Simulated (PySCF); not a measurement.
# The cost of calculations on C7H13MgS

C7H13MgS has 22 atoms, and is taken here with a charge of +1 and with spin multiplicity 1. A run at the M06-2X/ma-def2-SVP level (235 basis functions) finished in 2.6 min in PySCF, on 1 thread of an Intel Xeon at 2.5 GHz.

Neighbour distances: Mg–S 2.25 Å, C–S 1.79 Å, C–C 1.50 to 1.54 Å, C–H 1.08 to 1.11 Å. Single points, run with PySCF 2.14.0 (with in-house routines). Settings: density fitting. Hardware for each run: 1 thread of an Intel Xeon at 2.5 GHz.

| Method | Basis | Energy (hartree) | HOMO–LUMO gap (eV) | Wall time |
| --- | --- | --- | --- | --- |
| M06 | def2-SV(P) (160 functions) | −871.90390 | 2.57 | 65 s |
| M06-2X | ma-def2-SVP (235 functions) | −872.01463 | 3.88 | 2.6 min |

No ratio is drawn from the two times, since the runs differ in settings.

Each time is the wall time of a single run on a shared host, where other jobs can slow it. Results belong to these settings; their convergence is not shown here.
